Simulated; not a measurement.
# What HF and r²SCAN cost for CH5ClFInSi

CH5ClFInSi (SMILES C[Si+](F)[InH2-][Cl]) has 10 atoms, and is taken here as neutral and with spin multiplicity 1. A run at the r²SCAN-D4/def2-SVP level (115 basis functions) took 2.5 s, on 2 threads of an Intel Xeon Platinum 8259CL (Cascade Lake). Every run below took under ten seconds.

Neighbour distances include: In–Cl 2.32 Å, In–Si 2.72 Å, Si–F 1.63 Å, Si–C 1.91 Å. Single points, run with an electronic-structure code. Each one ran with 2 threads of an Intel Xeon Platinum 8259CL (Cascade Lake).
- r²SCAN-D4 (def2-SVP, 115 functions; no search from other starts; core potential): 2.5 s; energy −1080.42948 hartree, HOMO–LUMO gap 2.58 eV
- HF (STO-3G, 60 functions): 0.93 s; energy −6561.49481 hartree

No ratio is drawn from the two times, since the runs differ in settings.

The r²SCAN-D4/def2-SVP run was launched with `dft run input.yaml --threads 2 --pin off --max-ram 4350MiB --events-out events.jsonl --progress --plain --runs-dir runs`.

Times are wall-clock times, each measured once on a host shared with other jobs, which makes it rough. The times of the program are those of a development build of December 2026. Unless noted, its times include a search for a lower state from other starts. Results belong to these settings; their convergence is not shown here.
